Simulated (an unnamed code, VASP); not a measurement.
# LuTiO3: results and run times by method

The system is a crystal of composition LuTiO3. A run at the r²SCAN level (5 atoms, 7×7×7 k mesh) needed 2.1 min in VASP, with 1 MPI rank on an AMD EPYC 7R13 (Zen 3).

Starting cell: 5 atoms, space group Pm-3m, edges of 3.747 Å, angles of 90°, 10.52 Å³ per atom. Relaxation of cell and atoms, run with the unnamed code. Further output: populations. Settings: plane waves to 420 eV with PAW; a 4×4×4 k mesh; spin-polarised; PBE. Result: relaxed volume 11.64 Å³/atom, no gap, net moment 0.51 μB.

Another cell: 5 atoms, space group Pm-3m, edges of 3.840 Å, angles of 90°, 11.33 Å³ per atom. Single point, computed with VASP 6.6.1. Settings: plane waves to 520 eV with PAW (Lu, O, Ti_sv); a 7×7×7 k mesh; no spin polarisation. r²SCAN took 2.1 min with 1 MPI rank on an AMD EPYC 7R13 (Zen 3). Result: no gap, pressure 1.0 GPa.

The time of r²SCAN includes a first step with PBE, which took 30 s.

Each step of the r²SCAN run was launched with `mpirun -np 1 vasp_std > vasp.out`.

Each time is the wall time of a single run on a host shared with other jobs, which makes it rough. The results hold for the settings shown, and need not be converged.
